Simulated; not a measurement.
# SbH4: results and run times by method

SbH4 has 5 atoms, and is taken here with a charge of −1 and with spin multiplicity 1. A run at the CCSDT(Q)/def2-SVPD level (64 basis functions) needed 21 s, on 1 thread of an Arm Neoverse V1.

Neighbour distances: Sb–H 1.72 to 1.98 Å. Single points, run with an electronic-structure code. Settings: def2-SVPD (64 functions); core potential. Each run used 1 thread of an Arm Neoverse V1.

| Method | Energy (hartree) | Correlation energy (hartree) | HOMO–LUMO gap (eV) | Wall time | Notes |
| --- | --- | --- | --- | --- | --- |
| LDA | −242.16420 | – | – | 0.57 s |  |
| PBE | −242.56527 | – | 2.54 | 0.96 s |  |
| r²SCAN | −242.66949 | – | – | 1.9 s |  |
| HF | −241.47966 | – | – | 0.75 s | unrestricted |
| B3LYP | −242.67254 | – | – | 1.1 s |  |
| PBE0 | −242.57918 | – | 4.08 | 0.99 s |  |
| ωB97M-V | −242.51368 | – | 7.15 | 5.5 s |  |
| B2PLYP | −242.27737 | – | – | 1.9 s | 9 frozen orbitals |
| MP2 | −241.62787 | −0.14818 | – | 0.21 s | 9 frozen orbitals; density fitting |
| RPA@PBE | −241.77063 | −0.31356 | – | 1.8 s | 9 frozen orbitals |
| CCSD(T) | −241.66867 | −0.18900 | – | 1.1 s | 9 frozen orbitals |
| BCCD(T) | −241.66870 | −0.18903 | – | 1.4 s | 9 frozen orbitals |
| CCSDT(Q) | −241.66988 | −0.19021 | – | 21 s | 9 frozen orbitals |

At the same numerical settings on the same kind of machine, RPA@PBE took about as long as r²SCAN, CCSD(T) about 0.59 times as long and CCSDT(Q) about 11 times as long. A ratio under one can come from fewer iterations or a quieter host. No ratio to r²SCAN is drawn for PBE0 or MP2, because of different settings or a very short run. The highest filled level lies above zero in at least one run, where the extra charge is then held only by the finite basis. CCSDT(Q) lies 1.21 millihartree below CCSD(T).

The CCSDT(Q) run was launched with `dft run in.yaml --threads 1 --pin off --events-out ev --progress --plain --max-ram 2393MiB`.

Each time is the wall time of a single run on a host shared with other jobs, which makes it rough. The program was a development build of December 2026, and later builds may differ in speed. Unless noted, its times include a search for a lower state from other starts. The results hold for the settings shown, and need not be converged.
